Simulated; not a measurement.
# The cost of calculations on C4H5O2

C4H5O2 has 11 atoms, and is taken here as neutral and with spin multiplicity 2. A run at the MP2/def2-SVP level (109 basis functions) needed 2.6 s, on 8 threads of an Arm Neoverse V1.

Neighbour distances: C–O 1.25 to 1.26 Å, C–C 1.34 to 1.50 Å, C–H 1.09 to 1.10 Å. Single points, run with an electronic-structure code. Settings: def2-SVP (109 functions); unrestricted. Hardware for each run: 8 threads of an Arm Neoverse V1.
- PBE: 1.8 s; energy −305.23469 hartree
- r²SCAN: 3.6 s; energy −305.41874 hartree
- HF: 3.6 s; energy −303.81798 hartree
- B3LYP: 1.7 s; energy −305.58328 hartree
- MP2 (6 frozen orbitals): 2.6 s; energy −304.62354 hartree, correlation energy −0.80556 hartree

No ratio to PBE is drawn for r²SCAN, B3LYP or MP2, because of searches for a lower state. ⟨S²⟩ of the unrestricted determinant reaches 1.23, against 0.75 for a pure spin state.

The MP2 run was launched with `dft run run.yaml --threads 8 --pin off --max-ram 17400MiB --events-out events.jsonl --progress --plain --runs-dir runs`.

Times are wall-clock times, each measured once on a host shared with other jobs, which makes it rough. The program was a development build of December 2026, and later builds may differ in speed. Unless noted, its times include a search for a lower state from other starts. The results hold for the settings shown, and need not be converged.
